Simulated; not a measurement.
# GeSi2HF at 2 levels of theory: results, times and hardware

GeSi2HF has 5 atoms, and is taken here as neutral and with spin multiplicity 1. A run at the r²SCAN-D4/def2-SVP level (87 basis functions) took 1.2 s, on 2 threads of an Intel Xeon Platinum 8375C (Ice Lake). Every run below took under ten seconds.

Neighbour distances: Ge–Si 2.54 to 2.84 Å, Ge–F 1.90 Å, Si–Si 2.17 Å, Si–H 1.49 Å. Single points, run with an electronic-structure code. Each run used 2 threads of an Intel Xeon Platinum 8375C (Ice Lake).
- r²SCAN-D4 (def2-SVP, 87 functions; no search from other starts): 1.2 s; energy −2755.74970 hartree, HOMO–LUMO gap 1.88 eV
- HF (STO-3G, 42 functions): 0.30 s; energy −2721.35879 hartree

No cost ratio is given, since the runs differ in settings.

The r²SCAN-D4/def2-SVP run was launched with `dft run input.yaml --threads 2 --pin off --max-ram 4350MiB --events-out events.jsonl --progress --plain --runs-dir runs`.

Each time is the wall time of a single run on a shared host, where other jobs can slow it. The program was a development build of December 2026, and later builds may differ in speed. Unless noted, its times include a search for a lower state from other starts. The results hold for the settings shown, and need not be converged.
